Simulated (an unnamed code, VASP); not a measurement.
# How long does HSE06 take for Al2BP3?

The system is a crystal of composition Al2BP3. A run at the HSE06 level (6 atoms, 6×6×6 k mesh) finished in 1.8 min in the unnamed code, on 4 threads of an AMD EPYC 9R45 (Zen 5).

Cell: 6 atoms, space group I-4m2, edges of 8.414 Å, angles of 155.2°, 155.2° and 35.3°, 17.43 Å³ per atom. Single points with forces, stress and bands on a path, computed with the unnamed code. Settings: no spin polarisation. Each one ran with 4 threads of an AMD EPYC 9R45 (Zen 5).

| Method | Basis | k mesh | Gap (eV) | Pressure (GPa) | Largest force (eV/Å) | Wall time | Notes |
| --- | --- | --- | --- | --- | --- | --- | --- |
| PBE | PAW, 420 eV | 10×10×10 | 0.91 | 1.2 | 0.166 | 3.0 s |  |
| r²SCAN | PAW, 500 eV | 10×10×10 | 1.17 | 0.0 | 0.004 | 7.4 s | also fields on a grid |
| HSE06 | PAW, 420 eV | 6×6×6 | 1.63 | −0.5 | 0.104 | 1.8 min | also fields on a grid |
| PBE0 | PAW, 420 eV | 6×6×6 | 2.31 | −0.7 | 0.095 | 96 s |  |

No ratio to PBE is drawn for r²SCAN, HSE06 or PBE0, since the runs differ in settings.

Starting cell: 6 atoms, space group I-4m2, edges of 8.454 Å, angles of 155.3°, 155.3° and 35.3°, 17.62 Å³ per atom. Relaxation of cell and atoms, run with VASP 6.6.1. Settings: plane waves to 550 eV with PAW (Al, B, P); a 10×10×10 k mesh; no spin polarisation. r²SCAN result: relaxed volume 17.37 Å³/atom, gap 1.18 eV.

The HSE06 run was launched with `dft run input.yaml --threads 4 --pin off --max-ram 6451MiB --backend cpu --events-out ev --progress --plain --runs-dir out`.

Times are wall-clock times, each measured once on a host shared with other jobs, which makes it rough. The unnamed code was a development build of December 2026, and later builds may differ in speed. Gaps are read on the k mesh, which can miss the band edges. Results belong to these settings; their convergence is not shown here.
